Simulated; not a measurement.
# Au2F at 7 levels of theory: results, times and hardware

Au2F has 3 atoms, and is taken here with a charge of +1 and with spin multiplicity 3, which need not be its ground state. A run at the RPA@PBE/def2-TZVP level (111 basis functions) took 3.3 s, on 4 threads of an Arm Neoverse V1, building on an earlier run. Every run below took under a minute.

Neighbour distances: Au–F 2.09 to 2.12 Å. Single points, computed with an electronic-structure code. Settings: def2-TZVP (111 functions); unrestricted; no search from other starts; core potential; started from an earlier run. Each run used 4 threads of an Arm Neoverse V1.

| Method | Energy (hartree) | Correlation energy (hartree) | Wall time | Notes |
| --- | --- | --- | --- | --- |
| BLYP-D4 | −370.94629 | – | 2.1 s |  |
| PBE-D4 | −370.95686 | – | 2.2 s |  |
| r²SCAN-D4 | −371.03236 | – | 10 s |  |
| r²SCANh-D4 | −370.97334 | – | 4.8 s |  |
| ωB97M-V | −370.76109 | – | 24 s |  |
| ωB97X-V | −370.84911 | – | 19 s |  |
| RPA@PBE | −370.06354 | −1.45456 | 3.3 s | 1 frozen orbital |

No ratio to PBE-D4 is drawn for the higher levels, because of a start from an earlier run.

The RPA@PBE run was launched with `dft run in.yaml --threads 4 --pin off --events-out ev --progress --plain --max-ram 3916MiB`.

Times are wall-clock times, each measured once on a host shared with other jobs, which makes it rough. The program was a development build of December 2026, and later builds may differ in speed. The results hold for the settings shown, and need not be converged.
